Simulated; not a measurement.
# What PBE and CCSD(T) cost for InCl2F

InCl2F has 4 atoms, and is taken here with a charge of −1 and with spin multiplicity 2. A run at the CCSD(T)/def2-SVP level (76 basis functions) needed 9.0 s, on 1 thread of an Arm Neoverse V2. Every run below took under a minute.

Neighbour distances: In–Cl 2.48 Å, In–F 2.01 Å. Single points, run with an electronic-structure code. Settings: def2-SVP (76 functions); unrestricted; core potential. Each one ran with 1 thread of an Arm Neoverse V2.

| Method | Energy (hartree) | Correlation energy (hartree) | Wall time | Notes |
| --- | --- | --- | --- | --- |
| BLYP | −1210.13638 | – | 2.4 s |  |
| PBE | −1209.73147 | – | 2.4 s |  |
| r²SCAN | −1210.18357 | – | 7.5 s |  |
| HF | −1207.47443 | – | 1.2 s |  |
| B3LYP | −1210.29608 | – | 4.2 s |  |
| PBE0-D4 | −1209.81184 | – | 4.5 s |  |
| ωB97M-V | −1210.08581 | – | 18 s |  |
| B2PLYP | −1209.55885 | – | 5.4 s | 15 frozen orbitals |
| MP2 | −1207.99565 | −0.52122 | 1.4 s | 15 frozen orbitals |
| RPA@PBE | −1208.24415 | −0.82857 | 4.2 s | 15 frozen orbitals |
| CCSD(T) | −1208.03421 | −0.55978 | 9.0 s | 15 frozen orbitals |

No ratio to PBE is drawn for the higher levels, because of different settings or searches for a lower state. MP2 gives 93 % of the correlation energy of CCSD(T).

The CCSD(T) run was launched with `dft run molecule.yaml --threads 1 --pin off --max-ram 3480MiB --events-out events.jsonl --progress --plain --runs-dir runs`.

Times are wall-clock times, each measured once on a shared host, where other jobs can slow it. The program was a development build of December 2026, and later builds may differ in speed. Unless noted, its times include a search for a lower state from other starts. The results hold for the settings shown, and need not be converged.
